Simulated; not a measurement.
# What HF and r²SCAN cost for C4H8O2SSi

C4H8O2SSi (SMILES [SiH3]OC1=CSCOC1) has 16 atoms, and is taken here as neutral and with spin multiplicity 1. A run at the r²SCAN-D4/def2-SVP level (160 basis functions) finished in 2.7 s, on 4 threads of an Arm Neoverse V1.

Neighbour distances include: C–S 1.75 to 1.84 Å, Si–O 1.63 Å, C–O 1.35 to 1.41 Å, C–C 1.33 to 1.51 Å. Single points, computed with an electronic-structure code. Each run used 4 threads of an Arm Neoverse V1.
- r²SCAN-D4 (def2-SVP, 160 functions; no search from other starts): 2.7 s; energy −994.68382 hartree
- HF (STO-3G, 56 functions): 0.26 s; energy −980.73898 hartree

No cost ratio is given, since the runs differ in settings.

The r²SCAN-D4/def2-SVP run was launched with `dft run input.yaml --threads 4 --pin off --max-ram 7830MiB --events-out events.jsonl --progress --plain --runs-dir runs`.

Each time is the wall time of a single run on a host shared with other jobs, which makes it rough. The program was a development build of December 2026, and later builds may differ in speed. Unless noted, its times include a search for a lower state from other starts. Results belong to these settings; their convergence is not shown here.
